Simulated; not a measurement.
# What HF and r²SCAN cost for CH4ClGe

CH4ClGe has 7 atoms, and is taken here with a charge of −1 and with spin multiplicity 1. A run at the r²SCAN-D4/def2-SVPD level (117 basis functions) needed 1.9 s, on 2 threads of an Intel Xeon Platinum 8259CL (Cascade Lake). Every run below took under ten seconds.

Neighbour distances: Ge–Cl 2.41 Å, Ge–C 1.83 Å, C–H 1.09 Å. No bond of normal length joins CH2ClGe, H and H, which come within 0.82 Å. Single points, run with an electronic-structure code. Each one ran with 2 threads of an Intel Xeon Platinum 8259CL (Cascade Lake).

| Method | Basis | Energy (hartree) | HOMO–LUMO gap (eV) | Wall time | Notes |
| --- | --- | --- | --- | --- | --- |
| r²SCAN-D4 | def2-SVPD (117 functions) | −2577.25261 | 3.43 | 1.9 s | no search from other starts |
| HF | STO-3G (36 functions) | −2545.88014 | – | 0.22 s |  |

No cost ratio is given, since the runs differ in settings.

The r²SCAN-D4/def2-SVPD run was launched with `dft run input.yaml --threads 2 --pin off --max-ram 4350MiB --events-out events.jsonl --progress --plain --runs-dir runs`.

Each time is the wall time of a single run on a host shared with other jobs, which makes it rough. The times of the program are those of a development build of December 2026. Unless noted, its times include a search for a lower state from other starts. Results belong to these settings; their convergence is not shown here.
